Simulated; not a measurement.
# C4H8B2S: results and run times by method

C4H8B2S (SMILES B1C[S+]=CC2[BH2-]C12) has 15 atoms, and is taken here as neutral and with spin multiplicity 1. A run at the CCSD(T)/def2-SVP level (142 basis functions) took 22 s, on 4 threads of an Arm Neoverse V1. Every run below took under a minute.

Neighbour distances include: C–S 1.72 to 1.84 Å, C–C 1.39 to 1.49 Å, B–C 1.51 to 1.80 Å, C–H 1.10 to 1.11 Å. Single points, run with an electronic-structure code. Each run used 4 threads of an Arm Neoverse V1.

| Method | Basis | Energy (hartree) | Correlation energy (hartree) | Wall time | Notes |
| --- | --- | --- | --- | --- | --- |
| MP2 | def2-TZVPP (340 functions) | −604.10600 | −1.05112 | 9.0 s | 11 frozen orbitals |
| CCSD(T) | def2-SVP (142 functions) | −603.65282 | −0.95862 | 22 s | 11 frozen orbitals |

No ratio is drawn from the two times, since the runs differ in settings.

Another geometry was used too. Neighbour distances include: C–S 1.71 to 1.84 Å, C–C 1.36 to 1.51 Å, B–C 1.52 to 1.80 Å, C–H 1.08 to 1.09 Å. Single point, run with an electronic-structure code. Settings: def2-SVP (142 functions); no search from other starts. r²SCAN-D4 took 1.9 s on 4 threads of an Arm Neoverse V1. Result: energy −604.66160 hartree.

The CCSD(T)/def2-SVP run was launched with `dft run input.yaml --threads 4 --pin off --max-ram 7830MiB --events-out events.jsonl --progress --plain --runs-dir runs`.

Times are wall-clock times, each measured once on a shared host, where other jobs can slow it. The times of the program are those of a development build of December 2026. Unless noted, its times include a search for a lower state from other starts. The results hold for the settings shown, and need not be converged.
